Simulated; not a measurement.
# AlSiH3SF2: results and run times by method

AlSiH3SF2 has 8 atoms, and is taken here with a charge of −1 and with spin multiplicity 2. A run at the PBE0-D4/def2-TZVPD level (239 basis functions) finished in 18 s, on 4 threads of an Arm Neoverse N1, building on an earlier run.

Neighbour distances: Si–S 2.17 Å, Al–S 2.15 Å, Al–F 1.65 to 1.66 Å, Si–H 1.49 Å. Single points, run with an electronic-structure code. Settings: def2-TZVPD (239 functions); unrestricted; no search from other starts; started from an earlier run. Hardware for each run: 4 threads of an Arm Neoverse N1.
- PBE-D4: 8.0 s; energy −1131.31690 hartree
- r²SCAN-D4: 18 s; energy −1131.79946 hartree
- PBE0-D4: 18 s; energy −1131.39493 hartree

No ratio to PBE-D4 is drawn for r²SCAN-D4 or PBE0-D4, because of a start from an earlier run. The highest filled level lies above zero in at least one run, where the extra charge is then held only by the finite basis.

The PBE0-D4 run was launched with `dft run in.yaml --threads 4 --pin off --events-out ev --progress --plain --max-ram 3916MiB`.

Times are wall-clock times, each measured once on a host shared with other jobs, which makes it rough. The program was a development build of December 2026, and later builds may differ in speed. Results belong to these settings; their convergence is not shown here.
